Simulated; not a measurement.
# The cost of calculations on CuTlS2

The system is a crystal of composition CuTlS2. A run at the r²SCAN level (8 atoms, 10×10×10 k mesh) took 1.9 min, on 1 thread of an Intel Xeon 6975P-C (Granite Rapids). Every run below took under five minutes.

Cell: 8 atoms, space group I-42d, edges of 6.852 Å, angles of 131.8°, 131.8° and 70.5°, 21.87 Å³ per atom. Single points with forces, stress and populations, run with an electronic-structure code.

| Method | Basis | k mesh | Gap (eV) | Pressure (GPa) | Largest force (eV/Å) | Wall time | Hardware | Notes |
| --- | --- | --- | --- | --- | --- | --- | --- | --- |
| PBE+U | PAW, 420 eV | 5×5×5 | none | 3.4 | 0.565 | 20 s | 4 threads, Arm Neoverse V1 | U = 1 eV on Cu; spin-polarised |
| r²SCAN | PAW, 500 eV | 10×10×10 | none | 1.4 | 0.567 | 1.9 min | 1 thread, Intel Xeon 6975P-C (Granite Rapids) | no spin polarisation; also fields on a grid |

No ratio is drawn from the two times, since the runs differ in hardware and settings. The forces show that the atoms are well away from equilibrium.

The r²SCAN run was launched with `dft run input.yaml --threads 1 --pin off --max-ram 2560MiB --backend cpu --events-out ev --progress --plain --runs-dir out`.

Each time is the wall time of a single run on a shared host, where other jobs can slow it. The program was a development build of December 2026, and later builds may differ in speed. Some runs may not have reached the lowest state. The results hold for the settings shown, and need not be converged.
